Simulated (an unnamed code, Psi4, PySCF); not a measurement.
# SnH4 at 23 levels of theory: results, times and hardware

SnH4 (SMILES [SnH4]) has 5 atoms, and is taken here as neutral and with spin multiplicity 1. A run at the CCSDT(Q)/def2-TZVPP level (106 basis functions) took 3.4 s in the unnamed code, on one NVIDIA H100 GPU and 2 threads of an AMD EPYC 7R13 (Zen 3). Every run below took under five minutes.

Neighbour distances: Sn–H 1.70 Å. Single points, computed with the unnamed code.

| Method | Basis | Energy (hartree) | Correlation energy (hartree) | HOMO–LUMO gap (eV) | Wall time | Hardware | Notes |
| --- | --- | --- | --- | --- | --- | --- | --- |
| BLYP-D4 | def2-TZVPP (106 functions) | −216.60409 | – | – | 0.45 s | 2 threads, Intel Xeon 6975P-C (Granite Rapids) | core potential |
| PBE-D4 | def2-TZVPP (106 functions) | −216.65041 | – | – | 0.40 s | 2 threads, Intel Xeon 6975P-C (Granite Rapids) | core potential |
| B97M-V | def2-TZVPP (106 functions) | −216.67475 | – | – | 1.5 s | 2 threads, Intel Xeon 6975P-C (Granite Rapids) | core potential |
| r²SCAN-D4 | def2-TZVPP (106 functions) | −216.74267 | – | – | 0.75 s | 2 threads, Intel Xeon 6975P-C (Granite Rapids) | core potential |
| HF | def2-SVPD (64 functions) | −215.63336 | – | 13.88 | 2.6 s | 1 thread, Intel Xeon Platinum 8259CL (Cascade Lake) | core potential |
| B3LYP-D4 | def2-TZVPP (106 functions) | −216.75114 | – | – | 0.50 s | 2 threads, Intel Xeon 6975P-C (Granite Rapids) | core potential |
| PBE0-D4 | def2-TZVPP (106 functions) | −216.66696 | – | 9.85 | 0.50 s | 2 threads, Intel Xeon 6975P-C (Granite Rapids) | core potential |
| ωB97M-V | def2-TZVPP (106 functions) | −216.59851 | – | – | 1.4 s | 2 threads, Intel Xeon 6975P-C (Granite Rapids) | core potential |
| PBE-QIDH | def2-TZVPP (106 functions) | −216.47032 | – | – | 0.90 s | 2 threads, Intel Xeon 6975P-C (Granite Rapids) | 4 frozen orbitals; core potential |
| MP2 | def2-QZVPP (202 functions) | −216.20870 | −0.56232 | – | 2.0 s | 2 threads, Intel Xeon 6975P-C (Granite Rapids) | 4 frozen orbitals; core potential |
| RPA@PBE | def2-TZVPP (106 functions) | −216.17902 | −0.55806 | – | 1.0 s | 2 threads, Intel Xeon 6975P-C (Granite Rapids) | 4 frozen orbitals; core potential |
| CCSD(T) | def2-TZVPP (106 functions) | −216.02110 | −0.37677 | – | 2.7 s | 2 threads, Intel Xeon 6975P-C (Granite Rapids) | 4 frozen orbitals; core potential |
| CCSDT | 3-21G (41 functions) | −5999.03822 | −0.08636 | – | 1.5 s | 1 thread, Arm Neoverse V1 | 18 frozen orbitals |
| CCSDT(Q) | 3-21G (41 functions) | −5999.03825 | −0.08639 | – | 2.5 s | 1 thread, Arm Neoverse V1 | 18 frozen orbitals |
| CCSDTQ | STO-3G (31 functions) | −5965.67800 | −0.06648 | – | 5.1 s | 1 thread, Arm Neoverse V2 | 18 frozen orbitals |
| full CI | STO-3G (31 functions) | −5965.67800 | – | – | 1.8 s | 1 thread, Arm Neoverse V2 | 18 frozen orbitals |

On like hardware and at like settings, ωB97M-V/def2-TZVPP took about as long as B97M-V/def2-TZVPP, RPA@PBE/def2-TZVPP about 0.66 times as long and CCSD(T)/def2-TZVPP about 1.8 times as long. A ratio under one can come from fewer iterations or a quieter host. No ratio to B97M-V/def2-TZVPP is drawn for the other higher levels, because of different hardware or settings or a very short run.

Another geometry was used too. Neighbour distances: Sn–H 1.70 Å. No bond of normal length joins SnH3 and H, which come within 3.13 Å. The geometry need not be a minimum. Single points, run with the unnamed code. Settings: def2-TZVPP (106 functions); core potential.

| Method | Energy (hartree) | Correlation energy (hartree) | Wall time | Hardware | Notes |
| --- | --- | --- | --- | --- | --- |
| PBE | −216.54306 | – | 3.5 s | 1 thread, AMD EPYC 7R13 (Zen 3) | unrestricted |
| SC-NEVPT2(2,2) | −215.67157 | – | 1.6 s | 1 × NVIDIA H100 + 2 threads, AMD EPYC 7R13 (Zen 3) | frozen core |
| CCSD(T) | −215.69655 | −0.14313 | 4.3 s | 1 × NVIDIA H100 + 2 threads, AMD EPYC 7R13 (Zen 3) | 9 frozen orbitals; unrestricted; also forces |
| CCSDT(Q) | −215.70091 | −0.19397 | 3.4 s | 1 × NVIDIA H100 + 2 threads, AMD EPYC 7R13 (Zen 3) | 9 frozen orbitals |

No ratio to PBE is drawn for SC-NEVPT2(2,2), CCSD(T) or CCSDT(Q), since the runs differ in hardware and settings. ⟨S²⟩ of the unrestricted determinant reaches 0.87, against 0.00 for a pure spin state. The T1 diagnostic reaches 0.064, so coupled cluster is less dependable here than usual.

Neighbour distances: Sn–H 1.70 Å. Single points, computed with Psi4 1.11. Settings: def2-SVPD (64 functions); core potential.

| Method | Energy (hartree) | Correlation energy (hartree) | HOMO–LUMO gap (eV) | Hardware | Notes |
| --- | --- | --- | --- | --- | --- |
| PBE | −216.63660 | – | 7.15 | 1 thread, AMD EPYC 9R45 (Zen 5) |  |
| r²SCAN | −216.73024 | – | 8.02 | 1 thread, Intel Xeon at 2.5 GHz (Skylake/Cascade Lake) | also forces |
| HF | −215.63336 | – | 13.88 | 1 thread, AMD EPYC 9R45 (Zen 5) |  |
| ωB97M-V | −216.58502 | – | 12.28 | 1 thread, Intel Xeon at 2.5 GHz (Skylake/Cascade Lake) |  |
| B2PLYP | −216.37068 | – | – | 1 thread, Intel Xeon at 2.5 GHz (Skylake/Cascade Lake) | 4 frozen orbitals; density fitting for correlation |
| MP2 | −215.77313 | −0.13977 | – | 1 thread, AMD EPYC 9R45 (Zen 5) | 4 frozen orbitals |
| MP3 | −215.79663 | −0.16327 | – | 1 thread, Intel Xeon 6975P-C (Granite Rapids) | 4 frozen orbitals |
| CCSD(T) | −215.80758 | −0.17422 | – | 1 thread, AMD EPYC 9R45 (Zen 5) | 4 frozen orbitals |

No ratio to PBE is drawn for the higher levels, since the runs differ in hardware or settings. MP2 gives 80 % of the correlation energy of CCSD(T). A busy host probably lengthened the run of CCSD(T).

The geometry is the same as just above. Single points, run with PySCF 2.14.0. Settings: STO-6G (31 functions). Each one ran with 1 thread of an AMD EPYC 9R45 (Zen 5).

| Method | Energy (hartree) | Correlation energy (hartree) | HOMO–LUMO gap (eV) | Notes |
| --- | --- | --- | --- | --- |
| PBE | −5998.31051 | – | 12.29 |  |
| r²SCAN | −5999.09276 | – | 13.08 |  |
| B3LYP | −5998.91579 | – | 14.41 |  |
| B2PLYP | −5998.36698 | – | – | 18 frozen orbitals |
| MP2 | −5996.71175 | −0.04269 | – | 18 frozen orbitals |
| CISD | −5996.73253 | −0.06347 | – | 18 frozen orbitals |
| CCSD(T) | −5996.73533 | −0.06627 | – | 18 frozen orbitals |
| CCSDT(Q) | −5996.73551 | −0.06645 | – | 18 frozen orbitals |

No ratio to PBE is drawn for the higher levels, because of a very short run. CCSDT(Q) lies 0.18 millihartree below CCSD(T).

The CCSDT(Q)/def2-TZVPP run was launched with `dft run in.yaml --threads 2 --pin off --events-out ev --progress --plain --max-ram 16896MiB --backend cuda --devices 0, --max-vram 18GiB`.

Times are wall-clock times, each measured once on a shared host, where other jobs can slow it. Other jobs may have used the GPU too. The times of the unnamed code are those of a development build of December 2026. Unless noted, its times include a search for a lower state from other starts. Results belong to these settings; their convergence is not shown here.
